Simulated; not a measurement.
Timings for C3H4LiMg: HF and r²SCAN

C3H4LiMg (SMILES [CH]1[CH2]2->[LiH]3[Mg][C]132) has 9 atoms, and is taken here as neutral and with spin multiplicity 2. A run at the r²SCAN-D4/def2-SVP level (89 basis functions) finished in 7.2 s, on 2 threads of an Arm Neoverse N1.

Neighbour distances include: Mg–C 2.15 Å, Li–Mg 2.67 Å, C–C 1.31 to 1.55 Å, Li–C 2.18 to 2.31 Å. Single points, run with an electronic-structure code. Settings: unrestricted. Each run used 2 threads of an Arm Neoverse N1.

Method     Basis                    Energy (hartree)  Wall time  Notes
r²SCAN-D4  def2-SVP (89 functions)  −323.89743        7.2 s      no search from other starts
HF         STO-3G (33 functions)    −318.83158        0.73 s

No cost ratio is given, since the runs differ in settings. ⟨S²⟩ of the unrestricted determinant reaches 1.06, against 0.75 for a pure spin state.

The r²SCAN-D4/def2-SVP run was launched with:
    dft run input.yaml --threads 2 --pin off --max-ram 4350MiB --events-out events.jsonl --progress --plain --runs-dir runs

Times are wall-clock times, each measured once on a host shared with other jobs, which makes it rough. The program was a development build of December 2026, and later builds may differ in speed. Unless noted, its times include a search for a lower state from other starts. The results hold for the settings shown, and need not be converged.
